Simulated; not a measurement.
# The cost of calculations on AlSiNH3F

AlSiNH3F (SMILES [F][Al+][N-][SiH3]) has 7 atoms, and is taken here as neutral and with spin multiplicity 1. A run at the r²SCAN-D4/def2-SVP level (79 basis functions) needed 4.5 s, on 1 thread of an AMD EPYC (Zen 3). Every run below took under ten seconds.

Neighbour distances: Al–F 1.65 Å, Si–N 1.73 Å, Al–N 1.70 Å, Si–H 1.46 to 1.47 Å. Single points, computed with an electronic-structure code. Each one ran with 1 thread of an AMD EPYC (Zen 3).

| Method | Basis | Energy (hartree) | HOMO–LUMO gap (eV) | Wall time | Notes |
| --- | --- | --- | --- | --- | --- |
| r²SCAN-D4 | def2-SVP (79 functions) | −687.94026 | 2.72 | 4.5 s | no search from other starts |
| HF | STO-3G (31 functions) | −678.08980 | – | 0.52 s |  |

No cost ratio is given, since the runs differ in settings.

The r²SCAN-D4/def2-SVP run was launched with `dft run input.yaml --threads 1 --pin off --max-ram 2610MiB --events-out events.jsonl --progress --plain --runs-dir runs`.

Each time is the wall time of a single run on a host shared with other jobs, which makes it rough. The times of the program are those of a development build of December 2026. Unless noted, its times include a search for a lower state from other starts. The results hold for the settings shown, and need not be converged.
